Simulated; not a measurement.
Timings for InSi6: PBE, CCSD(T) and more

InSi6 has 7 atoms, and is taken here with a charge of −1 and with spin multiplicity 1. A run at the CCSD(T)/def2-SVPD level (176 basis functions) finished in 46 s, on 4 threads of an Arm Neoverse V2, building on an earlier run. Every run below took under a minute.

Neighbour distances: In–Si 2.55 to 2.86 Å, Si–Si 2.19 to 2.76 Å. Single points, computed with an electronic-structure code. Settings: no search from other starts. Each one ran with 4 threads of an Arm Neoverse V2.

Method     Basis                       Energy (hartree)  Correlation energy (hartree)  HOMO–LUMO gap (eV)  Wall time  Notes
LDA        def2-TZVPD (314 functions)  −1920.01989       –                             1.24                3.6 s      core potential; started from an earlier run
PBE-D4     def2-TZVPD (314 functions)  −1926.35217       –                             1.25                7.5 s      core potential; started from an earlier run; also forces
r²SCAN-D4  def2-TZVPD (314 functions)  −1927.10261       –                             1.41                14 s       core potential; started from an earlier run
HF         STO-3G (81 functions)       −7396.04708       –                             6.38                0.85 s
B3LYP-D4   def2-TZVPD (314 functions)  −1927.35299       –                             2.15                14 s       core potential; started from an earlier run
PBE0-D4    def2-TZVPD (314 functions)  −1926.47200       –                             2.44                15 s       core potential; started from an earlier run
ωB97X-V    def2-TZVPD (314 functions)  −1926.80247       –                             5.69                30 s       core potential; started from an earlier run
MP2        def2-TZVPD (314 functions)  −1923.76815       −1.01839                      –                   16 s       34 frozen orbitals; core potential; started from an earlier run
CCSD(T)    def2-SVPD (176 functions)   −1922.94875       −0.79245                      –                   46 s       34 frozen orbitals; core potential; started from an earlier run

No ratio to PBE-D4/def2-TZVPD is drawn for the higher levels, since the runs differ in settings. The highest filled level lies above zero in at least one run, where the extra charge is then held only by the finite basis.

The CCSD(T)/def2-SVPD run was launched with:
    dft run in.yaml --threads 4 --pin off --events-out ev --progress --plain --max-ram 4787MiB

Each time is the wall time of a single run on a shared host, where other jobs can slow it. The program was a development build of December 2026, and later builds may differ in speed. Results belong to these settings; their convergence is not shown here.
